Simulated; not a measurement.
# How long does CCSD(T) take for LiSi2H3O?

LiSi2H3O has 7 atoms, and is taken here as neutral and with spin multiplicity 1. A run at the CCSD(T)/def2-TZVPP level (176 basis functions) finished in 43 s, on 2 threads of an Arm Neoverse V1.

Neighbour distances include: Si–Si 2.30 Å, Si–O 1.57 Å, Li–Si 2.55 to 2.63 Å, Li–O 1.79 Å. Single points, computed with an electronic-structure code. Settings: def2-TZVPP (176 functions). Each run used 2 threads of an Arm Neoverse V1.
- PBE-D4: 2.5 s; energy −663.22944 hartree
- r²SCAN-D4: 5.5 s; energy −663.53057 hartree
- B3LYP-D4: 4.1 s; energy −663.68360 hartree
- PBE0-D4: 3.8 s; energy −663.28171 hartree, HOMO–LUMO gap 4.10 eV
- ωB97M-V: 13 s; energy −663.54785 hartree
- CCSD(T) (11 frozen orbitals): 43 s; energy −662.58111 hartree, correlation energy −0.57766 hartree

With matching settings and hardware, r²SCAN-D4 took about 2.2 times as long as PBE-D4, ωB97M-V about 5.1 times and CCSD(T) about 17 times.

The CCSD(T) run was launched with `dft run in.yaml --threads 2 --pin off --events-out ev --progress --plain --max-ram 4352MiB`.

Times are wall-clock times, each measured once on a shared host, where other jobs can slow it. The times of the program are those of a development build of December 2026. Unless noted, its times include a search for a lower state from other starts. Results belong to these settings; their convergence is not shown here.
